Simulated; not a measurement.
What PBE and CCSD(T) cost for C3H18N2Si3

C3H18N2Si3 has 26 atoms, and is taken here as neutral and with spin multiplicity 1. A run at the CCSD(T)/def2-TZVPP level (533 basis functions) finished in 57 s, on one NVIDIA H100 GPU and 4 threads of an AMD EPYC 7R13 (Zen 3). Every run below took under a minute.

Neighbour distances include: Si–N 1.72 to 1.75 Å, Si–C 1.86 Å, Si–H 1.49 Å, N–H 1.01 Å. No bond of normal length joins C2H14N2Si3 and CH4, which come within 2.77 Å. The geometry need not be a minimum. Single points, computed with an electronic-structure code.

Method     Basis                        Energy (hartree)  Correlation energy (hartree)  HOMO–LUMO gap (eV)  Wall time  Hardware                                            Notes
BLYP-D4    def2-TZVPP (533 functions)   −1103.29337       –                             –                   8.0 s      1 × NVIDIA H100 + 4 threads, AMD EPYC 7R13 (Zen 3)
PBE-D4     def2-TZVPP (533 functions)   −1102.62688       –                             –                   8.0 s      1 × NVIDIA H100 + 4 threads, AMD EPYC 7R13 (Zen 3)
B97M-V     def2-TZVPP (533 functions)   −1103.16310       –                             –                   9.5 s      1 × NVIDIA H100 + 4 threads, AMD EPYC 7R13 (Zen 3)
r²SCAN-D4  def2-TZVPP (533 functions)   −1103.17937       –                             –                   7.5 s      1 × NVIDIA H100 + 4 threads, AMD EPYC 7R13 (Zen 3)
HF         STO-3G (70 functions)        −1087.10417       –                             –                   0.50 s     4 threads, AMD EPYC 7R13 (Zen 3)
B3LYP-D4   def2-TZVPP (533 functions)   −1103.51529       –                             –                   6.5 s      1 × NVIDIA H100 + 4 threads, AMD EPYC 7R13 (Zen 3)
PBE0-D4    def2-TZVPP (533 functions)   −1102.75725       –                             7.43                8.0 s      1 × NVIDIA H100 + 4 threads, AMD EPYC 7R13 (Zen 3)
ωB97M-V    def2-TZVPP (533 functions)   −1103.19242       –                             –                   10 s       1 × NVIDIA H100 + 4 threads, AMD EPYC 7R13 (Zen 3)
B2PLYP     def2-TZVPP (533 functions)   −1102.81743       –                             –                   12 s       1 × NVIDIA H100 + 4 threads, AMD EPYC 7R13 (Zen 3)  20 frozen orbitals
MP2        def2-QZVPP (1035 functions)  −1101.54809       −1.45561                      –                   10 s       1 × NVIDIA H100 + 4 threads, AMD EPYC 7R13 (Zen 3)  20 frozen orbitals
RPA@PBE    def2-TZVPP (533 functions)   −1102.33066       −2.37821                      –                   14 s       1 × NVIDIA H100 + 4 threads, AMD EPYC 7R13 (Zen 3)  20 frozen orbitals
CCSD(T)    def2-TZVPP (533 functions)   −1101.57532       −1.52244                      –                   57 s       1 × NVIDIA H100 + 4 threads, AMD EPYC 7R13 (Zen 3)  20 frozen orbitals

No ratio to PBE-D4/def2-TZVPP is drawn for the higher levels, because of different settings or a GPU on a shared host.

The CCSD(T)/def2-TZVPP run was launched with:
    dft run in.yaml --threads 4 --pin off --events-out ev --progress --plain --max-ram 66560MiB --backend cuda --devices 0, --max-vram 37GiB

Each time is the wall time of a single run on a host shared with other jobs, which makes it rough. Other jobs may have used the GPU too. The times of the program are those of a development build of December 2026. Unless noted, its times include a search for a lower state from other starts. The results hold for the settings shown, and need not be converged.
